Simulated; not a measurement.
# Pb5Sn3Te8: results and run times by method

The system is a periodic cell of composition Pb5Sn3Te8. A run at the HSE06 level (64 atoms, 1×1×1 k mesh) took 52 s, on one NVIDIA GB200 GPU and 8 threads of an Arm Neoverse V2. Every run below took under a minute.

Cell: 64 atoms, space group P1, edges of 12.783 Å, angles of 90°, 32.63 Å³ per atom. Single points with forces, populations and analysis of states, computed with an electronic-structure code. Settings: a 1×1×1 k mesh; no spin polarisation. Hardware for each run: one NVIDIA GB200 GPU and 8 threads of an Arm Neoverse V2.

| Method | Basis | Gap (eV) | Largest force (eV/Å) | Wall time |
| --- | --- | --- | --- | --- |
| r²SCAN | PAW, 500 eV | 0.47 | 0.144 | 5.6 s |
| HSE06 | PAW, 420 eV | 0.64 | 0.126 | 52 s |

No cost ratio is given, since the runs differ in settings.

The HSE06 run was launched with `dft run in.yaml --threads 8 --pin off --max-ram 118750MiB --runs-dir r --events-out ev --progress --plain --backend cuda --devices 0, --max-vram 170GiB`.

Times are wall-clock times, each measured once on a shared host, where other jobs can slow it. Other jobs may have used the GPU too. The program was a development build of December 2026, and later builds may differ in speed. Gaps are read on the k mesh, which can miss the band edges. Results belong to these settings; their convergence is not shown here.
